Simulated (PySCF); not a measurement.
# The cost of calculations on C4H9BN2

C4H9BN2 (SMILES C=C[BH-](C#N)[NH2+]C) has 16 atoms, and is taken here as neutral and with spin multiplicity 1. An NMR calculation at the PBE0/pcSseg-1 level (164 basis functions) took 24 s in PySCF, on 1 thread of an Arm Neoverse V2.

Neighbour distances include: C–N 1.16 to 1.47 Å, C–C 1.34 Å, B–N 1.62 Å, B–C 1.58 to 1.59 Å. NMR calculations, computed with PySCF 2.14.0 (with in-house routines). Settings: pcSseg-1 (164 functions); density fitting. Each one ran with 1 thread of an Arm Neoverse V2.
- CAM-B3LYP: 24 s; mean C shielding 70.2 ppm, mean H shielding 27.65 ppm, HOMO–LUMO gap 9.53 eV
- PBE0 (also field gradients and fields on a grid): 24 s; mean C shielding 73.9 ppm, mean H shielding 27.55 ppm, HOMO–LUMO gap 7.30 eV

No cost ratio is given, since the runs differ in settings.

Times are wall-clock times, each measured once on a shared host, where other jobs can slow it. Results belong to these settings; their convergence is not shown here.
